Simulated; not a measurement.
# CH2SiSn: results and run times by method

CH2SiSn (SMILES C#[Si][SnH]) has 5 atoms, and is taken here as neutral and with spin multiplicity 1. A run at the r²SCAN-D4/def2-SVP level (68 basis functions) needed 2.7 s, on 1 thread of an Arm Neoverse N1. Every run below took under ten seconds.

Neighbour distances: Sn–Si 2.52 Å, Si–C 1.70 Å, Sn–H 1.88 Å, C–H 1.07 Å. Single points, computed with an electronic-structure code. Each run used 1 thread of an Arm Neoverse N1.
- r²SCAN-D4 (def2-SVP, 68 functions; no search from other starts; core potential): 2.7 s; energy −542.86376 hartree
- HF (STO-3G, 43 functions): 1.2 s; energy −6287.19768 hartree

No ratio is drawn from the two times, since the runs differ in settings.

The r²SCAN-D4/def2-SVP run was launched with `dft run input.yaml --threads 1 --pin off --max-ram 2610MiB --events-out events.jsonl --progress --plain --runs-dir runs`.

Times are wall-clock times, each measured once on a host shared with other jobs, which makes it rough. The times of the program are those of a development build of December 2026. Unless noted, its times include a search for a lower state from other starts. Results belong to these settings; their convergence is not shown here.
